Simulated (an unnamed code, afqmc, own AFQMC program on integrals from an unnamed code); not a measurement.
# What PBE and CCSD(T) cost for AlH

AlH has 2 atoms, and is taken here with a charge of −1 and with spin multiplicity 4, which need not be its ground state. A run at the CCSD(T)/def2-QZVPPD level (109 basis functions) finished in 8.0 s in the unnamed code, on one NVIDIA H100 GPU and 1 thread of an AMD EPYC 7R13 (Zen 3).

Neighbour distances: Al–H 1.71 Å. Single points, run with the unnamed code.

| Method | Basis | Energy (hartree) | Correlation energy (hartree) | Wall time | Hardware | Notes |
| --- | --- | --- | --- | --- | --- | --- |
| PBE | aug-cc-pVDZ (36 functions) | −242.79884 | – | 3.7 s | 1 thread, Intel Xeon at 2.5 GHz | unrestricted |
| r²SCAN | aug-cc-pVDZ (36 functions) | −242.91268 | – | 3.2 s | 1 thread, Intel Xeon at 2.5 GHz | unrestricted |
| HF | aug-cc-pVDZ (36 functions) | −242.42457 | – | 0.94 s | 1 thread, Intel Xeon at 2.5 GHz | unrestricted |
| B3LYP | aug-cc-pVDZ (36 functions) | −242.95388 | – | 3.6 s | 1 thread, Intel Xeon at 2.5 GHz | unrestricted |
| PBE0 | aug-cc-pVDZ (36 functions) | −242.82256 | – | 2.2 s | 1 thread, Intel Xeon at 2.5 GHz | unrestricted |
| ωB97M-V | aug-cc-pVDZ (36 functions) | −242.90198 | – | 5.6 s | 1 thread, Intel Xeon at 2.5 GHz | unrestricted |
| B2PLYP | aug-cc-pVDZ (36 functions) | −242.80650 | – | 2.6 s | 1 thread, Intel Xeon at 2.5 GHz | 5 frozen orbitals; unrestricted |
| MP2 | def2-SVP (23 functions) | −242.36923 | −0.03814 | 1.2 s | 1 thread, Intel Xeon at 2.5 GHz | 5 frozen orbitals; restricted open-shell; also forces |
| RPA@PBE | aug-cc-pVDZ (36 functions) | −242.54336 | −0.13084 | 7.5 s | 1 thread, Intel Xeon at 2.5 GHz | 5 frozen orbitals; unrestricted |
| CCSD(T) | aug-cc-pVDZ (36 functions) | −242.48981 | −0.06524 | 4.6 s | 1 thread, Intel Xeon at 2.5 GHz | 5 frozen orbitals; unrestricted |
| CCSD(T) | def2-QZVPPD (109 functions) | −242.50735 | −0.07421 | 8.0 s | 1 × NVIDIA H100 + 1 thread, AMD EPYC 7R13 (Zen 3) | 5 frozen orbitals; unrestricted |
| CCSDT(Q) | aug-cc-pVDZ (36 functions) | −242.49070 | −0.06614 | 11 s | 1 thread, Intel Xeon at 2.5 GHz | 5 frozen orbitals; unrestricted |
| full CI | aug-cc-pVDZ (36 functions) | −242.49071 | – | 51 s | 1 thread, Intel Xeon at 2.5 GHz | 5 frozen orbitals; restricted open-shell |

No ratio to PBE/aug-cc-pVDZ is drawn for the higher levels, because of different hardware or settings or searches for a lower state. The highest filled level lies above zero in at least one run, where the extra charge is then held only by the finite basis. CCSDT(Q)/aug-cc-pVDZ lies 0.89 millihartree below CCSD(T)/aug-cc-pVDZ. A busy host probably lengthened several of these runs.

The geometry is the same as above. Single point, computed with afqmc (an in-house AFQMC program). Settings: aug-cc-pVDZ (36 functions); unrestricted; 5 correlated electrons; integrals made beforehand. AFQMC/HF (phaseless, with the HF trial state; statistical error 0.98 millihartree) result: energy −242.48846 hartree.

The CCSD(T)/def2-QZVPPD run was launched with `dft run in.yaml --threads 1 --pin off --events-out ev --progress --plain --max-ram 16896MiB --backend cuda --devices 0, --max-vram 18GiB`.

Times are wall-clock times, each measured once on a shared host, where other jobs can slow it. Other jobs may have used the GPU too. The unnamed code was a development build of December 2026, and later builds may differ in speed. Unless noted, its times include a search for a lower state from other starts. The results hold for the settings shown, and need not be converged.
